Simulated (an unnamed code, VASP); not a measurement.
# Timings for SF6: PBEsol and r²SCAN

The system is a crystal of composition SF6. A relaxation of cell and atoms at the r²SCAN+rVV10 level (7 atoms, 4×4×4 k mesh) took 36 s in the unnamed code, on 4 threads of an Arm Neoverse V2.

Starting cell: 7 atoms, space group Pm-3m, edges of 5.776 Å, angles of 90°, 27.52 Å³ per atom. Relaxation of cell and atoms, run with the unnamed code. Settings: plane waves to 500 eV with PAW; a 4×4×4 k mesh; no spin polarisation. r²SCAN+rVV10 took 36 s on 4 threads of an Arm Neoverse V2. Result: relaxed volume 20.77 Å³/atom, no gap.

The cell is the same as at the start above. Single point with forces and stress, computed with VASP 6.6.1. Settings: plane waves to 600 eV with PAW (F, S); a 6×6×6 k mesh; no spin polarisation; PBEsol. Result: no gap, pressure 0.3 GPa, largest force 0.421 eV/Å.

The r²SCAN+rVV10 run was launched with `dft run input.yaml --threads 4 --pin off --max-ram 4608MiB --backend cpu --events-out ev --progress --plain --runs-dir out`.

Each time is the wall time of a single run on a shared host, where other jobs can slow it. The unnamed code was a development build of December 2026, and later builds may differ in speed. The results hold for the settings shown, and need not be converged.
